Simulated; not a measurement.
# The cost of calculations on WSCl4

WSCl4 has 6 atoms, and is taken here with a charge of −1 and with spin multiplicity 2. A run at the PBE-QIDH/def2-TZVPD level (273 basis functions) took 32 s, on 4 threads of an Arm Neoverse V2, building on an earlier run.

Neighbour distances: W–Cl 2.32 Å, W–S 2.12 Å. Single points, run with an electronic-structure code. Settings: def2-TZVPD (273 functions); unrestricted; no search from other starts; core potential. Each run used 4 threads of an Arm Neoverse V2.

| Method | Energy (hartree) | Wall time | Notes |
| --- | --- | --- | --- |
| PBE-D4 | −2305.67232 | 11 s | started from an earlier run |
| PBE0-D4 | −2305.78672 | 30 s |  |
| PBE-QIDH | −2305.23520 | 32 s | 25 frozen orbitals; started from an earlier run |

No ratio to PBE-D4 is drawn for PBE0-D4 or PBE-QIDH, because of different settings or a start from an earlier run.

The PBE-QIDH run was launched with `dft run in.yaml --threads 4 --pin off --events-out ev --progress --plain --max-ram 4787MiB`.

Times are wall-clock times, each measured once on a shared host, where other jobs can slow it. The program was a development build of December 2026, and later builds may differ in speed. The results hold for the settings shown, and need not be converged.
